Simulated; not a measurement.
# The cost of calculations on B2H4F2

B2H4F2 has 8 atoms, and is taken here with a charge of +1 and with spin multiplicity 2. A run at the CCSD(T)/def2-TZVPP level (180 basis functions) took 5.3 min, on 4 threads of an Arm Neoverse V2, building on an earlier run. Every run below took under ten minutes.

Neighbour distances: B–F 1.34 Å, B–B 1.77 Å, B–H 1.19 to 1.41 Å. Single points, run with an electronic-structure code. Settings: unrestricted; no search from other starts; started from an earlier run. Each one ran with 4 threads of an Arm Neoverse V2.
- PBE-D4 (def2-TZVP, 148 functions): 1.4 s; energy −251.25858 hartree
- r²SCAN-D4 (def2-TZVP, 148 functions): 3.1 s; energy −251.41303 hartree
- PBE0-D4 (def2-TZVP, 148 functions): 1.7 s; energy −251.25473 hartree
- CCSD(T) (def2-TZVPP, 180 functions; 4 frozen orbitals): 5.3 min; energy −251.06884 hartree, correlation energy −0.76375 hartree

No ratio to PBE-D4/def2-TZVP is drawn for r²SCAN-D4/def2-TZVP, PBE0-D4/def2-TZVP or CCSD(T)/def2-TZVPP, because of different settings or a start from an earlier run.

The CCSD(T)/def2-TZVPP run was launched with `dft run in.yaml --threads 4 --pin off --events-out ev --progress --plain --max-ram 3916MiB`.

Each time is the wall time of a single run on a host shared with other jobs, which makes it rough. The program was a development build of December 2026, and later builds may differ in speed. Results belong to these settings; their convergence is not shown here.
